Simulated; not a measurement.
CH7NOSn at 2 levels of theory: results, times and hardware

CH7NOSn (SMILES [NH2][SnH2][CH2]O) has 11 atoms, and is taken here as neutral and with spin multiplicity 3, which need not be its ground state. A run at the ωB97X-V/def2-SVP level (103 basis functions) needed 7.0 s, on 4 threads of an Arm Neoverse V2. Every run below took under a minute.

Neighbour distances include: Sn–N 2.03 Å, Sn–C 2.18 Å, C–O 1.42 Å, Sn–H 1.71 to 1.72 Å. Single point with forces, run with an electronic-structure code. Settings: def2-TZVPP (241 functions); unrestricted; core potential. revPBE-D3(BJ)-ATM took 11 s on 4 threads of an Arm Neoverse V2. Result: energy −386.48605 hartree, dipole 2.21 D.

Another geometry was used too. Neighbour distances include: Sn–N 2.14 Å, Sn–C 2.18 Å, C–O 1.39 Å, Sn–H 1.65 to 1.86 Å. The geometry need not be a minimum. Single point, run with an electronic-structure code. Settings: def2-SVP (103 functions); unrestricted; no search from other starts; core potential. ωB97X-V took 7.0 s on 4 threads of an Arm Neoverse V2. Result: energy −386.09255 hartree.

The ωB97X-V/def2-SVP run was launched with:
    dft run in.yaml --threads 4 --pin off --events-out ev --progress --plain --max-ram 10444MiB

Times are wall-clock times, each measured once on a host shared with other jobs, which makes it rough. The program was a development build of December 2026, and later builds may differ in speed. Unless noted, its times include a search for a lower state from other starts. Results belong to these settings; their convergence is not shown here.
